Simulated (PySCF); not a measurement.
# LiAl3N3H6 at 2 levels of theory: results, times and hardware

LiAl3N3H6 has 13 atoms, and is taken here with a charge of +1 and with spin multiplicity 1. An NMR calculation at the PBE0/pcSseg-1 level (165 basis functions) finished in 32 s in PySCF, on 1 thread of an Intel Xeon 6975P-C (Granite Rapids). Every run below took under a minute.

Neighbour distances include: Al–Al 2.87 to 2.88 Å, Al–N 1.82 Å, Li–Al 2.68 to 2.69 Å, Li–N 2.18 to 2.19 Å. TDDFT calculation with polarisability, computed with PySCF 2.14.0 (with in-house routines). Settings: 6-31G (87 functions); density fitting; continuum solvent, chloroform. mPW1PW91 (1 singlet and 2 triplets; Tamm–Dancoff) took 12 s on 1 thread of an Intel Xeon 6975P-C (Granite Rapids). Result: lowest singlet excitation 4.25 eV, HOMO–LUMO gap 5.45 eV.

The geometry is the same as above. NMR calculation with field gradients, run with PySCF 2.14.0 (with in-house routines). Settings: pcSseg-1 (165 functions); density fitting. PBE0 took 32 s on 1 thread of an Intel Xeon 6975P-C (Granite Rapids). Result: mean H shielding 27.21 ppm, HOMO–LUMO gap 5.64 eV.

Times are wall-clock times, each measured once on a shared host, where other jobs can slow it. The results hold for the settings shown, and need not be converged.
